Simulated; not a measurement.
# Timings for C19H10F4N2S4: PBE and PBE0

C19H10F4N2S4 (SMILES CN(C)c1cc(F)c(-c2cc(F)c(-c3cc(F)c(-c4cc(F)c(C#N)s4)s3)s2)s1) has 39 atoms, and is taken here as neutral and with spin multiplicity 3, which need not be its ground state. A run at the PBE0-D4/def2-TZVP level (983 basis functions) finished in 24 s, on one NVIDIA H100 GPU and 2 threads of an AMD EPYC 7R13 (Zen 3). Every run below took under a minute.

Neighbour distances include: C–S 1.75 to 1.76 Å, C–F 1.33 to 1.34 Å, C–N 1.18 to 1.45 Å, C–C 1.39 to 1.44 Å. Single points, run with an electronic-structure code. Settings: def2-TZVP (983 functions); unrestricted; no search from other starts; density fitting. Hardware for each run: one NVIDIA H100 GPU and 2 threads of an AMD EPYC 7R13 (Zen 3).

| Method | Energy (hartree) | Wall time | Notes |
| --- | --- | --- | --- |
| PBE-D4 | −2830.10488 | 12 s | started from an earlier run |
| PBE0-D4 | −2830.23207 | 24 s |  |

No cost ratio is given, since the runs differ in settings.

The PBE0-D4 run was launched with `dft run in.yaml --threads 2 --pin off --events-out ev --progress --plain --max-ram 22528MiB --backend cuda --devices 0, --max-vram 18GiB`.

Each time is the wall time of a single run on a host shared with other jobs, which makes it rough. Other jobs may have used the GPU too. The program was a development build of December 2026, and later builds may differ in speed. The results hold for the settings shown, and need not be converged.
